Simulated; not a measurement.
# How long does RPA@PBE take for C8H7CoO2Se?

C8H7CoO2Se has 19 atoms, and is taken here as neutral and with spin multiplicity 3, which need not be its ground state. A run at the RPA@PBE/def2-TZVP level (445 basis functions) needed 11 s, on one NVIDIA H100 GPU and 2 threads of an AMD EPYC 7R13 (Zen 3), building on an earlier run. Every run below took under a minute.

Neighbour distances include: C–Se 1.89 to 1.96 Å, Co–C 1.80 to 2.41 Å, C–O 1.16 Å, C–C 1.43 to 1.44 Å. Single points, run with an electronic-structure code. Settings: def2-TZVP (445 functions); unrestricted; no search from other starts; started from an earlier run. Hardware for each run: one NVIDIA H100 GPU and 2 threads of an AMD EPYC 7R13 (Zen 3).

| Method | Energy (hartree) | Correlation energy (hartree) | Wall time | Notes |
| --- | --- | --- | --- | --- |
| LDA | −4234.23022 | – | 4.4 s | density fitting |
| PBE-D4 | −4242.96765 | – | 6.5 s | density fitting |
| r²SCAN-D4 | −4243.80845 | – | 6.5 s | density fitting |
| PBE0-D4 | −4243.01415 | – | 7.0 s | density fitting |
| ωB97M-V | −4243.67552 | – | 10 s | density fitting |
| ωB97X-V | −4243.52982 | – | 7.5 s | density fitting |
| MP2 | −4240.64613 | −2.57882 | 7.5 s | 24 frozen orbitals |
| RPA@PBE | −4241.79009 | −4.01549 | 11 s | 24 frozen orbitals |

No ratio to PBE-D4 is drawn for the higher levels, because of different settings or a start from an earlier run. ⟨S²⟩ of the unrestricted determinant reaches 2.71, against 2.00 for a pure spin state.

The RPA@PBE run was launched with `dft run in.yaml --threads 2 --pin off --events-out ev --progress --plain --max-ram 22528MiB --backend cuda --devices 0, --max-vram 18GiB`.

Each time is the wall time of a single run on a shared host, where other jobs can slow it. Other jobs may have used the GPU too. The program was a development build of December 2026, and later builds may differ in speed. The results hold for the settings shown, and need not be converged.
